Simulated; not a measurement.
# Timings for CH5BFLiSi: r²SCAN, CCSD(T) and more

CH5BFLiSi has 10 atoms, and is taken here as neutral and with spin multiplicity 1. A run at the CCSD(T)/def2-SVP level (94 basis functions) finished in 10 s, on 2 threads of an Intel Xeon at 2.5 GHz (Skylake/Cascade Lake). Every run below took under a minute.

Neighbour distances include: Si–F 1.72 Å, Si–C 1.81 Å, Li–Si 2.57 Å, Li–F 1.81 Å. Single points, computed with an electronic-structure code. Hardware for each run: 2 threads of an Intel Xeon at 2.5 GHz (Skylake/Cascade Lake).
- PBE0 (def2-TZVPD, 219 functions; also forces): 14 s; energy −462.65593 hartree, HOMO–LUMO gap 5.65 eV, dipole 3.27 D
- MP2 (def2-TZVPP, 224 functions; 8 frozen orbitals): 9.6 s; energy −462.14615 hartree, correlation energy −0.70047 hartree
- CCSD(T) (def2-SVP, 94 functions; 8 frozen orbitals): 10 s; energy −461.72455 hartree, correlation energy −0.58526 hartree

No ratio to PBE0/def2-TZVPD is drawn for MP2/def2-TZVPP or CCSD(T)/def2-SVP, since the runs differ in settings.

Another geometry was used too. Neighbour distances include: Si–F 1.76 Å, Si–C 1.83 Å, Li–Si 2.77 Å, Li–F 1.74 Å. Single point, run with an electronic-structure code. Settings: def2-SVP (94 functions); no search from other starts. r²SCAN-D4 took 2.6 s on 2 threads of an Intel Xeon at 2.5 GHz (Skylake/Cascade Lake). Result: energy −462.55109 hartree.

The CCSD(T)/def2-SVP run was launched with `dft run input.yaml --threads 2 --pin off --max-ram 4350MiB --events-out events.jsonl --progress --plain --runs-dir runs`.

Times are wall-clock times, each measured once on a host shared with other jobs, which makes it rough. The program was a development build of December 2026, and later builds may differ in speed. Unless noted, its times include a search for a lower state from other starts. Results belong to these settings; their convergence is not shown here.
